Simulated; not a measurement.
# What HF and r²SCAN cost for C4H2ClFO

C4H2ClFO (SMILES C=C1OC(Cl)=C1F) has 9 atoms, and is taken here as neutral and with spin multiplicity 1. A run at the r²SCAN-D4/def2-SVP level (112 basis functions) needed 1.8 s, on 2 threads of an Intel Xeon at 2.7 GHz. Every run below took under ten seconds.

Neighbour distances include: C–Cl 1.67 Å, C–F 1.33 Å, C–O 1.41 to 1.42 Å, C–C 1.32 to 1.46 Å. Single points, run with an electronic-structure code. Each one ran with 2 threads of an Intel Xeon at 2.7 GHz.

| Method | Basis | Energy (hartree) | Wall time | Notes |
| --- | --- | --- | --- | --- |
| r²SCAN-D4 | def2-SVP (112 functions) | −788.19108 | 1.8 s | no search from other starts |
| HF | STO-3G (41 functions) | −777.11450 | 0.28 s |  |

No cost ratio is given, since the runs differ in settings.

The r²SCAN-D4/def2-SVP run was launched with `dft run input.yaml --threads 2 --pin off --max-ram 4350MiB --events-out events.jsonl --progress --plain --runs-dir runs`.

Each time is the wall time of a single run on a host shared with other jobs, which makes it rough. The times of the program are those of a development build of December 2026. Unless noted, its times include a search for a lower state from other starts. Results belong to these settings; their convergence is not shown here.
